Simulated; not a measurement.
# The cost of calculations on Ga5SiTe2

The system is a crystal of composition Ga5SiTe2. A run at the r²SCAN level (16 atoms, 6×6×6 k mesh) took 91 s, on 1 thread of an Intel Xeon 6975P-C (Granite Rapids). Every run below took under five minutes.

Cell: 16 atoms, space group I4/mcm, edges of 8.603 Å, angles of 96.2°, 96.2° and 141.5°, 23.37 Å³ per atom. Single points with forces and stress, run with an electronic-structure code. Settings: a 6×6×6 k mesh; no spin polarisation. Each one ran with 1 thread of an Intel Xeon 6975P-C (Granite Rapids).
- PBE (plane waves to 420 eV with PAW; also bands on a path, DOS, populations and fields on a grid): 4.1 min; no gap, pressure 0.0 GPa, largest force 0.005 eV/Å
- r²SCAN (plane waves to 500 eV with PAW): 91 s; no gap, pressure −1.0 GPa, largest force 0.121 eV/Å

No cost ratio is given, since the runs differ in settings.

The r²SCAN run was launched with `dft run input.yaml --threads 1 --pin off --max-ram 2560MiB --backend cpu --events-out ev --progress --plain --runs-dir out`.

Times are wall-clock times, each measured once on a host shared with other jobs, which makes it rough. The program was a development build of December 2026, and later builds may differ in speed. Results belong to these settings; their convergence is not shown here.
